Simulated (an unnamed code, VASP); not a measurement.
# Timings for K6Ta4Nb2O18: HSE06 and more

The system is an interface cell of composition K6Ta4Nb2O18. A run at the HSE06 level (30 atoms, 4×4×1 k mesh) took 17 s in the unnamed code, on one NVIDIA GB300 GPU and 8 threads of an Arm Neoverse V2.

Cell: 30 atoms, edges of 3.985, 3.985 and 23.915 Å, angles of 90°. Single points with forces, populations and analysis of states, run with the unnamed code. Settings: a 4×4×1 k mesh; no spin polarisation. Hardware for each run: one NVIDIA GB300 GPU and 8 threads of an Arm Neoverse V2.
- r²SCAN (plane waves to 500 eV with PAW): 2.6 s; gap 1.98 eV, largest force 0.048 eV/Å
- HSE06 (plane waves to 420 eV with PAW): 17 s; gap 2.87 eV, largest force 0.125 eV/Å

No ratio is drawn from the two times, since the runs differ in settings.

The cell is the same as above. Single points with forces and stress, run with VASP 6.6.1. Settings: no spin polarisation.
- PBEsol (plane waves to 520 eV with PAW (K_sv, Nb_sv, O, Ta_pv); 5×5×1 mesh): gap 1.61 eV, largest force 0.091 eV/Å
- r²SCAN (plane waves to 580 eV with PAW (K_sv, Nb_sv, O, Ta_pv); 4×4×1 mesh): gap 1.96 eV, largest force 0.043 eV/Å

The HSE06 run was launched with `dft run in.yaml --threads 8 --pin off --max-ram 118750MiB --runs-dir r --events-out ev --progress --plain --backend cuda --devices 0,`.

Times are wall-clock times, each measured once on a host shared with other jobs, which makes it rough. Other jobs may have used the GPU too. The unnamed code was a development build of December 2026, and later builds may differ in speed. Gaps lie between the cell's highest filled and lowest empty level on the k mesh. Results belong to these settings; their convergence is not shown here.
